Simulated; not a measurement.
# C7H15NOSi: results and run times by method

C7H15NOSi has 25 atoms, and is taken here as neutral and with spin multiplicity 3, which need not be its ground state. A run at the PBE0-D4/def2-TZVP level (406 basis functions) needed 13 s, on one NVIDIA H100 GPU and 2 threads of an AMD EPYC 7R13 (Zen 3).

Neighbour distances include: Si–N 1.75 Å, Si–C 1.89 Å, C–O 1.19 Å, C–N 1.21 Å. Single points, computed with an electronic-structure code. Settings: def2-TZVP (406 functions); unrestricted; no search from other starts; density fitting. Each run used one NVIDIA H100 GPU and 2 threads of an AMD EPYC 7R13 (Zen 3).
- PBE-D4 (started from an earlier run): 10 s; energy −694.61063 hartree
- r²SCAN-D4 (started from an earlier run): 15 s; energy −695.00344 hartree
- PBE0-D4: 13 s; energy −694.66842 hartree

No ratio to PBE-D4 is drawn for r²SCAN-D4 or PBE0-D4, because of different settings or a start from an earlier run.

The PBE0-D4 run was launched with `dft run in.yaml --threads 2 --pin off --events-out ev --progress --plain --max-ram 32768MiB --backend cuda --devices 0, --max-vram 18GiB`.

Times are wall-clock times, each measured once on a shared host, where other jobs can slow it. Other jobs may have used the GPU too. The times of the program are those of a development build of December 2026. Results belong to these settings; their convergence is not shown here.
